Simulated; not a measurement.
# What PBE and RPA@PBE cost for CrO3

CrO3 has 4 atoms, and is taken here with a charge of −1 and with spin multiplicity 6, which need not be its ground state. A run at the RPA@PBE/def2-TZVPD level (168 basis functions) finished in 3.3 s, on 4 threads of an Intel Xeon Platinum 8488C (Sapphire Rapids), building on an earlier run.

Neighbour distances: Cr–O 1.74 to 1.81 Å. Single points, run with an electronic-structure code. Settings: def2-TZVPD (168 functions); unrestricted; no search from other starts; started from an earlier run. Each one ran with 4 threads of an Intel Xeon Platinum 8488C (Sapphire Rapids).

| Method | Energy (hartree) | Correlation energy (hartree) | Wall time | Notes |
| --- | --- | --- | --- | --- |
| LDA | −1266.38192 | – | 1.1 s |  |
| PBE-D4 | −1269.77936 | – | 2.8 s |  |
| r²SCAN-D4 | −1270.08955 | – | 7.0 s |  |
| HF | −1267.94411 | – | 8.5 s |  |
| HSE06-D4 | −1269.72083 | – | 6.0 s |  |
| PBE0-D4 | −1269.73791 | – | 6.0 s |  |
| ωB97X-V | −1269.95544 | – | 17 s |  |
| MP2 | −1268.90464 | −0.96051 | 11 s | 8 frozen orbitals |
| RPA@PBE | −1269.50120 | −1.81350 | 3.3 s | 8 frozen orbitals |

No ratio to PBE-D4 is drawn for the higher levels, because of a start from an earlier run. The highest filled level lies above zero in at least one run, where the extra charge is then held only by the finite basis. ⟨S²⟩ of the unrestricted determinant reaches 9.64, against 8.75 for a pure spin state.

The RPA@PBE run was launched with `dft run in.yaml --threads 4 --pin off --events-out ev --progress --plain --max-ram 3916MiB`.

Each time is the wall time of a single run on a host shared with other jobs, which makes it rough. The program was a development build of December 2026, and later builds may differ in speed. The results hold for the settings shown, and need not be converged.
